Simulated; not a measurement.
# C3H5ClGeN2: results and run times by method

C3H5ClGeN2 (SMILES Clc1c[n]([GeH3])cn1) has 12 atoms, and is taken here as neutral and with spin multiplicity 3, which need not be its ground state. A run at the PBE0/def2-SVPD level (205 basis functions) finished in 54 s, on 2 threads of an Intel Xeon at 2.5 GHz (Skylake/Cascade Lake).

Neighbour distances include: Ge–N 1.89 Å, C–Cl 1.73 Å, C–N 1.31 to 1.39 Å, C–C 1.38 Å. Single point, computed with an electronic-structure code. Settings: def2-SVPD (205 functions); unrestricted. PBE0 took 54 s on 2 threads of an Intel Xeon at 2.5 GHz (Skylake/Cascade Lake). Result: energy −2762.65305 hartree.

Another geometry was used too. Neighbour distances include: Ge–N 1.84 Å, C–Cl 1.70 Å, C–N 1.30 to 1.37 Å, C–C 1.37 Å. Single point, computed with an electronic-structure code. Settings: def2-SVP (145 functions); unrestricted; no search from other starts. r²SCAN-D4 took 15 s on 2 threads of an Intel Xeon at 2.5 GHz (Skylake/Cascade Lake). Result: energy −2763.13917 hartree.

The PBE0/def2-SVPD run was launched with `dft run input.yaml --threads 2 --pin off --max-ram 5220MiB --events-out events.jsonl --progress --plain --runs-dir runs`.

Each time is the wall time of a single run on a host shared with other jobs, which makes it rough. The times of the program are those of a development build of December 2026. Unless noted, its times include a search for a lower state from other starts. Results belong to these settings; their convergence is not shown here.
